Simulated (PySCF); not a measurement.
# The cost of calculations on C11H18N2O5

C11H18N2O5 (SMILES COCn1c(=O)[nH]c(CC(CO)CO)c(C)c1=O) has 36 atoms, and is taken here as neutral and with spin multiplicity 1. An NMR calculation at the B3LYP/pcSseg-1 level (396 basis functions) finished in 12 min in PySCF, on 1 thread of an Intel Xeon Platinum 8259CL (Cascade Lake).

Neighbour distances include: C–O 1.21 to 1.42 Å, C–N 1.37 to 1.46 Å, C–C 1.35 to 1.54 Å, O–H 0.96 Å. NMR calculations, computed with PySCF 2.14.0 (with in-house routines). Settings: pcSseg-1 (396 functions); density fitting. Each run used 1 thread of an Intel Xeon Platinum 8259CL (Cascade Lake).

| Method | Mean C shielding (ppm) | Mean H shielding (ppm) | HOMO–LUMO gap (eV) | Wall time |
| --- | --- | --- | --- | --- |
| PBE | 96.6 | 28.10 | 3.78 | 16 min |
| B3LYP | 94.9 | 28.34 | 5.35 | 12 min |
| PBE0 | 101.3 | 28.25 | 5.75 | 6.0 min |

No ratio to PBE is drawn for B3LYP or PBE0, because of possibly different loads on the hosts. A busy host probably lengthened the runs of PBE and B3LYP.

Times are wall-clock times, each measured once on a host shared with other jobs, which makes it rough. The results hold for the settings shown, and need not be converged.
